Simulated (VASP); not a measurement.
# Timings for NbVO5: PBE and r²SCAN

The system is a crystal of composition NbVO5. A run at the r²SCAN level (14 atoms, 4×4×5 k mesh) took 27 min in VASP, with 1 MPI rank on an AMD EPYC 7R13 (Zen 3).

Cell: 14 atoms, space group P4/n, edges of 6.880, 6.880 and 4.299 Å, angles of 90°, 14.53 Å³ per atom. Single points with forces, stress and field gradients, computed with VASP 6.6.1. Settings: a 4×4×5 k mesh; no spin polarisation. Each run used 1 MPI rank on an AMD EPYC 7R13 (Zen 3).

| Method | Basis | Gap (eV) | Pressure (GPa) | Largest force (eV/Å) | Wall time |
| --- | --- | --- | --- | --- | --- |
| PBE | PAW (Nb_sv, O, V_sv), 520 eV | 1.64 | −4.9 | 0.644 | 6.2 min |
| r²SCAN | PAW (Nb_sv, O, V_sv), 580 eV | 1.98 | −9.1 | 0.907 | 27 min |

No cost ratio is given, since the runs differ in settings. The forces show that the atoms are well away from equilibrium. The time of r²SCAN includes a first step with PBE, which took 7.8 min. A busy host probably lengthened the runs of PBE and r²SCAN.

Each step of the r²SCAN run was launched with `mpirun -np 1 vasp_std > vasp.out`.

Each time is the wall time of a single run on a shared host, where other jobs can slow it. Gaps are read on the k mesh, which can miss the band edges. The results hold for the settings shown, and need not be converged.
